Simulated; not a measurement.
# What r²SCAN and CCSD(T) cost for C4H9BSSi

C4H9BSSi (SMILES BC1=CCC[SiH2]S1) has 16 atoms, and is taken here as neutral and with spin multiplicity 1. A run at the CCSD(T)/def2-SVP level (151 basis functions) needed 32 s, on 4 threads of an Arm Neoverse V1.

Neighbour distances include: Si–S 2.17 Å, C–S 1.81 Å, Si–C 1.90 Å, C–C 1.36 to 1.55 Å. Single points, run with an electronic-structure code. Hardware for each run: 4 threads of an Arm Neoverse V1.

| Method | Basis | Energy (hartree) | Correlation energy (hartree) | Wall time | Notes |
| --- | --- | --- | --- | --- | --- |
| MP2 | def2-TZVPP (365 functions) | −868.99677 | −1.05268 | 14 s | 15 frozen orbitals |
| CCSD(T) | def2-SVP (151 functions) | −868.46922 | −0.96260 | 32 s | 15 frozen orbitals |

No ratio is drawn from the two times, since the runs differ in settings.

Another geometry was used too. Neighbour distances include: Si–S 2.15 Å, C–S 1.80 Å, Si–C 1.90 Å, C–C 1.34 to 1.54 Å. Single point, computed with an electronic-structure code. Settings: def2-SVP (151 functions); no search from other starts. r²SCAN-D4 took 2.4 s on 4 threads of an Arm Neoverse V1. Result: energy −869.85043 hartree.

The CCSD(T)/def2-SVP run was launched with `dft run input.yaml --threads 4 --pin off --max-ram 7830MiB --events-out events.jsonl --progress --plain --runs-dir runs`.

Each time is the wall time of a single run on a shared host, where other jobs can slow it. The program was a development build of December 2026, and later builds may differ in speed. Unless noted, its times include a search for a lower state from other starts. Results belong to these settings; their convergence is not shown here.
